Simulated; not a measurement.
# What PBE and PBE0 cost for W2B2

W2B2 has 4 atoms, and is taken here with a charge of +1 and with spin multiplicity 2. A run at the PBE0-D4/def2-TZVP level (142 basis functions) took 7.0 s, on 4 threads of an Arm Neoverse V2, building on an earlier run. Every run below took under a minute.

Neighbour distances: W–W 2.28 Å, W–B 1.99 Å. Single points, run with an electronic-structure code. Settings: def2-TZVP (142 functions); unrestricted; no search from other starts; core potential; started from an earlier run. Each one ran with 4 threads of an Arm Neoverse V2.

| Method | Energy (hartree) | Wall time |
| --- | --- | --- |
| PBE-D4 | −183.46295 | 3.5 s |
| r²SCAN-D4 | −183.46828 | 15 s |
| PBE0-D4 | −183.33107 | 7.0 s |

No ratio to PBE-D4 is drawn for r²SCAN-D4 or PBE0-D4, because of a start from an earlier run. ⟨S²⟩ of the unrestricted determinant reaches 1.15, against 0.75 for a pure spin state.

The PBE0-D4 run was launched with `dft run in.yaml --threads 4 --pin off --events-out ev --progress --plain --max-ram 3916MiB`.

Times are wall-clock times, each measured once on a host shared with other jobs, which makes it rough. The program was a development build of December 2026, and later builds may differ in speed. The results hold for the settings shown, and need not be converged.
